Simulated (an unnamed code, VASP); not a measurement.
# How long does G₀W₀@PBE take for Na2Te?

The system is a crystal of composition Na2Te. A run at the G₀W₀@PBE level (3 atoms, 4×4×4 k mesh) finished in 17 s in the unnamed code, on one NVIDIA H100 GPU and 2 threads of an AMD EPYC 7R13 (Zen 3).

Cell: 3 atoms, space group Fm-3m, edges of 5.146 Å, angles of 60°, 32.13 Å³ per atom. Single points, computed with the unnamed code. Settings: a 4×4×4 k mesh; no spin polarisation.

| Method | Basis | Gap (eV) | Pressure (GPa) | Wall time | Hardware | Notes |
| --- | --- | --- | --- | --- | --- | --- |
| PBE | PAW, 420 eV | 2.09 | 0.5 | 0.41 s | 4 threads, Intel Xeon 6975P-C (Granite Rapids) | also forces, stress and fields on a grid |
| r²SCAN | PAW, 500 eV | 2.67 | 0.0 | 2.3 s | 4 threads, Arm Neoverse N1 | also forces and stress |
| HF | PAW, 420 eV | 8.29 | 1.7 | 76 s | 1 × NVIDIA H100 + 2 threads, AMD EPYC 7R13 (Zen 3) | also forces, stress and bands on a path |
| HSE06 | PAW, 420 eV | 2.89 | 0.1 | 49 s | 1 × NVIDIA H100 + 2 threads, AMD EPYC 7R13 (Zen 3) | also forces, stress and bands on a path |
| PBE0 | PAW, 420 eV | 3.53 | 0.1 | 15 s | 1 × NVIDIA H100 + 2 threads, AMD EPYC 7R13 (Zen 3) | also forces, stress and bands on a path |
| G₀W₀@LDA | PAW, 420 eV | 3.28 | – | 2.2 min | 2 threads, Arm Neoverse V1 | 362 empty bands; screening to 140 eV; contour deformation |
| G₀W₀@PBE | PAW, 420 eV | 3.46 | – | 17 s | 1 × NVIDIA H100 + 2 threads, AMD EPYC 7R13 (Zen 3) | 714 empty bands; screening to 220 eV; contour deformation |
| G₀W₀@r²SCAN | PAW, 500 eV | 3.85 | – | 39 s | 1 × NVIDIA H100 + 2 threads, AMD EPYC 7R13 (Zen 3) | 1312 empty bands; screening to 300 eV; contour deformation |

No ratio to PBE is drawn for the higher levels, since the runs differ in hardware and settings. The gap is 0.80 eV wider with HSE06 than with PBE. The 3.28 eV of G₀W₀@LDA is a quasiparticle gap; its starting point has 1.87 eV.

The cell is the same as above. Single points, computed with VASP 6.6.1. Settings: no spin polarisation.

| Method | Basis | k mesh | Gap (eV) | Pressure (GPa) | Hardware | Notes |
| --- | --- | --- | --- | --- | --- | --- |
| PBE | PAW (Na_pv, Te), 500 eV | 6×6×6 | 2.08 | 0.5 | 1 MPI rank, Intel Xeon Platinum 8488C (Sapphire Rapids) | also fields on a grid |
| r²SCAN | PAW (Na_pv, Te), 550 eV | 6×6×6 | 2.68 | 0.0 | 1 MPI rank, Intel Xeon Platinum 8488C (Sapphire Rapids) |  |
| HSE06 | PAW (Na_pv, Te), 520 eV | 4×4×4 | 2.83 | 0.1 | 1 MPI rank, AMD EPYC 9R45 (Zen 5) |  |
| G₀W₀@r²SCAN | PAW (Na_sv_GW, Te_GW), 500 eV | 6×6×6 | 3.82 | – | 1 MPI rank, AMD EPYC 9R45 (Zen 5) | 168 bands; screening to 80 eV; PRECFOCK = Fast |

The 3.82 eV of G₀W₀@r²SCAN is a quasiparticle gap; its starting point has 2.55 eV.

The starting cell is the same as above. Relaxation of cell and atoms, run with VASP 6.6.1. Settings: plane waves to 500 eV with PAW (Na_pv, Te); a 4×4×4 k mesh; no spin polarisation; HSE06 with 1 MPI rank on an Intel Xeon Platinum 8375C (Ice Lake). Result: relaxed volume 32.23 Å³/atom, gap 2.83 eV.

Starting cell: 3 atoms, space group Fm-3m, edges of 5.184 Å, angles of 60°, 32.83 Å³ per atom. Relaxations of cell and atoms, computed with VASP 6.6.1. Settings: a 6×6×6 k mesh; no spin polarisation.

| Method | Basis | Relaxed volume (Å³/atom) | Gap (eV) | Hardware |
| --- | --- | --- | --- | --- |
| LDA | PAW (Na_pv, Te), 500 eV | 30.03 | 2.07 | 1 MPI rank, Intel Xeon Platinum 8488C (Sapphire Rapids) |
| r²SCAN | PAW (Na_pv, Te), 550 eV | 32.11 | 2.68 | 1 MPI rank, Intel Xeon Platinum 8559C (Emerald Rapids) |

Each step of the r²SCAN (VASP, relaxation) run was launched with `mpirun -np 1 vasp_std > vasp.out`.

Times are wall-clock times, each measured once on a host shared with other jobs, which makes it rough. Other jobs may have used the GPU too. The unnamed code was a development build of December 2026, and later builds may differ in speed. Gaps are read on the k mesh, which can miss the band edges. The results hold for the settings shown, and need not be converged.
